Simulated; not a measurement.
How long does CCSD(T) take for CH3BCl?

CH3BCl (SMILES [CH2-]BCl) has 6 atoms, and is taken here with a charge of −1 and with spin multiplicity 1. A run at the CCSD(T)/def2-TZVPPD level (176 basis functions) took 12 s, on 2 threads of an AMD EPYC 9R45 (Zen 5).

Neighbour distances: B–Cl 1.88 Å, B–C 1.44 Å, C–H 1.09 Å, B–H 1.21 Å. Single points, run with an electronic-structure code. Settings: def2-TZVPPD (176 functions). Each run used 2 threads of an AMD EPYC 9R45 (Zen 5).

Method     Energy (hartree)  Correlation energy (hartree)  HOMO–LUMO gap (eV)  Wall time  Notes
PBE-D4     −524.77117        –                             –                   0.95 s
r²SCAN-D4  −524.98153        –                             –                   1.5 s
B3LYP-D4   −525.08907        –                             –                   1.3 s
PBE0-D4    −524.81867        –                             4.14                1.2 s
ωB97M-V    −524.99520        –                             –                   3.1 s
CCSD(T)    −524.40927        −0.54442                      –                   12 s       7 frozen orbitals

On like hardware and at like settings, ωB97M-V took about 2.1 times as long as r²SCAN-D4, and CCSD(T) about 8.0 times.

Neighbour distances at the start: B–Cl 1.86 Å, B–C 1.42 Å, C–H 1.09 Å, B–H 1.19 Å. Geometry optimisations, run with an electronic-structure code.

Method     Basis                       Energy (hartree)  Wall time  Hardware
r²SCAN-D4  def2-SVP (61 functions)     −524.73989        38 s       1 thread, Intel Xeon at 2.5 GHz (Skylake/Cascade Lake)
PBE0-D4    def2-TZVPD (147 functions)  −524.81784        9.5 s      2 threads, AMD EPYC 9R45 (Zen 5)

No cost ratio is given, since the runs differ in hardware and settings.

The CCSD(T)/def2-TZVPPD run was launched with:
    dft run in.yaml --threads 2 --pin off --events-out ev --progress --plain --max-ram 4352MiB

Each time is the wall time of a single run on a host shared with other jobs, which makes it rough. The times of the program are those of a development build of December 2026. Unless noted, its times include a search for a lower state from other starts. Results belong to these settings; their convergence is not shown here.
